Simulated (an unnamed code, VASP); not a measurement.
# The cost of calculations on MgTl2O4

The system is a crystal of composition MgTl2O4. A relaxation of cell and atoms at the r²SCAN+rVV10 level (7 atoms, 6×6×6 k mesh) needed 41 min in VASP, with 1 MPI rank on an AMD EPYC (Zen 5).

Starting cell: 7 atoms, space group I4/mmm, edges of 4.941 Å, angles of 111.5°, 111.5° and 105.5°, 13.21 Å³ per atom. Relaxation of cell and atoms, run with VASP 6.6.1. Settings: plane waves to 660 eV with PAW (Mg, O, Tl_d); a 6×6×6 k mesh; no spin polarisation. r²SCAN+rVV10 took 41 min with 1 MPI rank on an AMD EPYC (Zen 5). Result: relaxed volume 13.05 Å³/atom, no gap.

The time of r²SCAN+rVV10 includes a first relaxation with PBE, which took 7.2 min.

Starting cell: 7 atoms, space group I4/mmm, edges of 5.234 Å, angles of 104.6°, 104.6° and 119.7°, 15.39 Å³ per atom. Relaxation of cell and atoms, run with the unnamed code. Settings: plane waves to 420 eV with PAW; a 6×6×6 k mesh; no spin polarisation; PBEsol. Result: relaxed volume 13.21 Å³/atom, no gap.

Each step of the r²SCAN+rVV10 run was launched with `mpirun -np 1 vasp_std > vasp.out`.

Each time is the wall time of a single run on a host shared with other jobs, which makes it rough. Results belong to these settings; their convergence is not shown here.
